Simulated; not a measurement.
# How long does RPA@PBE take for TaSe2?

TaSe2 has 3 atoms, and is taken here with a charge of +1 and with spin multiplicity 3, which need not be its ground state. A run at the RPA@PBE/def2-TZVP level (136 basis functions) needed 3.1 s, on 4 threads of an AMD EPYC 7B13 (Zen 3), building on an earlier run. Every run below took under ten seconds.

Neighbour distances: Ta–Se 2.29 Å. Single points, run with an electronic-structure code. Settings: def2-TZVP (136 functions); unrestricted; no search from other starts; core potential; started from an earlier run. Each one ran with 4 threads of an AMD EPYC 7B13 (Zen 3).

| Method | Energy (hartree) | Correlation energy (hartree) | Wall time | Notes |
| --- | --- | --- | --- | --- |
| PBE-D4 | −4859.19715 | – | 2.0 s |  |
| B97M-V | −4858.98674 | – | 8.5 s |  |
| r²SCAN-D4 | −4859.87870 | – | 5.5 s |  |
| LC-ωPBE | −4859.17965 | – | 7.0 s |  |
| PBE0-D4 | −4859.28955 | – | 3.5 s |  |
| r²SCANh-D4 | −4859.84734 | – | 6.0 s |  |
| PBE-QIDH | −4858.53257 | – | 6.5 s | 18 frozen orbitals |
| RPA@PBE | −4856.98386 | −1.20934 | 3.1 s | 18 frozen orbitals |

No ratio to PBE-D4 is drawn for the higher levels, because of a start from an earlier run.

The RPA@PBE run was launched with `dft run in.yaml --threads 4 --pin off --events-out ev --progress --plain --max-ram 3916MiB`.

Each time is the wall time of a single run on a shared host, where other jobs can slow it. The program was a development build of December 2026, and later builds may differ in speed. The results hold for the settings shown, and need not be converged.
